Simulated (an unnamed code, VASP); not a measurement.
# Timings for W16TeSe31: PBEsol and HSE06

The system is a slab of composition W16TeSe31. A run at the HSE06 level (48 atoms, 1×1×1 k mesh) needed 49 min in VASP, with 4 MPI ranks on an Intel Xeon Platinum 8375C (Ice Lake).

Cell: 48 atoms, edges of 13.081, 13.081 and 18.000 Å, angles of 90°, 90° and 120°. Single points with forces and stress, run with VASP 6.6.1. Settings: plane waves to 400 eV with PAW (Se, Te, W_sv); a 1×1×1 k mesh; no spin polarisation.

| Method | Gap (eV) | Largest force (eV/Å) | Wall time | Hardware | Notes |
| --- | --- | --- | --- | --- | --- |
| PBEsol | 2.32 | 0.064 | 22 min | 1 MPI rank, Intel Xeon |  |
| HSE06 | 2.92 | 0.183 | 49 min | 4 MPI ranks, Intel Xeon Platinum 8375C (Ice Lake) | PRECFOCK = Fast |

No cost ratio is given, since the runs differ in hardware and settings. From PBEsol to HSE06 the gap goes from 2.32 to 2.92 eV. The time of HSE06 includes a first step with PBE, which took 5.9 min.

The cell is the same as above. Single point with forces, populations and analysis of states, run with the unnamed code. Settings: plane waves to 420 eV with PAW; a 1×1×1 k mesh; no spin polarisation. HSE06 result: gap 2.93 eV, largest force 0.122 eV/Å.

Each step of the HSE06 (VASP) run was launched with `mpirun -np 4 vasp_gam > vasp.out`.

Times are wall-clock times, each measured once on a shared host, where other jobs can slow it. Gaps lie between the cell's highest filled and lowest empty level on the k mesh. The results hold for the settings shown, and need not be converged.
